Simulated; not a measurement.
# What PBE and PBE0 cost for B4H4

B4H4 has 8 atoms, and is taken here as neutral and with spin multiplicity 3, which need not be its ground state. A run at the PBE0-D4/def2-TZVPD level (184 basis functions) needed 6.5 s, on 4 threads of an Arm Neoverse V1. Every run below took under a minute.

Neighbour distances: B–B 1.63 to 1.85 Å, B–H 1.20 Å. Single points, run with an electronic-structure code. Settings: def2-TZVPD (184 functions); unrestricted; no search from other starts. Each one ran with 4 threads of an Arm Neoverse V1.
- PBE-D4 (started from an earlier run): 2.9 s; energy −101.48520 hartree
- r²SCAN-D4 (started from an earlier run): 11 s; energy −101.58530 hartree
- PBE0-D4: 6.5 s; energy −101.50870 hartree

No ratio to PBE-D4 is drawn for r²SCAN-D4 or PBE0-D4, because of different settings or a start from an earlier run.

The PBE0-D4 run was launched with `dft run in.yaml --threads 4 --pin off --events-out ev --progress --plain --max-ram 3916MiB`.

Times are wall-clock times, each measured once on a shared host, where other jobs can slow it. The program was a development build of December 2026, and later builds may differ in speed. Results belong to these settings; their convergence is not shown here.
